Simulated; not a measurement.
# What PBEsol and r²SCAN cost for Na3Li5S4

The system is a periodic cell of composition Na3Li5S4. A run at the r²SCAN level (96 atoms, 1×1×1 shifted k mesh) took 7.8 s, on one NVIDIA GB300 GPU and 8 threads of an Arm Neoverse V2. Every run below took under ten seconds.

Cell: 96 atoms, space group P1, edges of 12.032 Å, angles of 90°, 18.15 Å³ per atom. Single point with forces, populations and analysis of states, run with an electronic-structure code. Settings: plane waves to 500 eV with PAW; a 1×1×1 shifted k mesh; no spin polarisation; symmetry off. r²SCAN took 7.8 s on one NVIDIA GB300 GPU and 8 threads of an Arm Neoverse V2. Result: gap 4.34 eV, largest force 0.074 eV/Å.

Starting cell: 96 atoms, space group P1, edges of 11.955 Å, angles of 90°, 17.80 Å³ per atom. Relaxation of the atoms and part of the cell, computed with an electronic-structure code. Further output: populations. Settings: plane waves to 420 eV with PAW; a 1×1×1 shifted k mesh; no spin polarisation; symmetry off. PBEsol took 8.6 s on one NVIDIA GB300 GPU and 8 threads of an Arm Neoverse V2. Result: relaxed volume 18.15 Å³/atom, gap 3.66 eV.

The r²SCAN run was launched with `dft run in.yaml --threads 8 --pin off --max-ram 118750MiB --runs-dir r --events-out ev --progress --plain --backend cuda --devices 0,`.

Each time is the wall time of a single run on a host shared with other jobs, which makes it rough. Other jobs may have used the GPU too. The program was a development build of December 2026, and later builds may differ in speed. Gaps are read on the k mesh, which can miss the band edges. The results hold for the settings shown, and need not be converged.
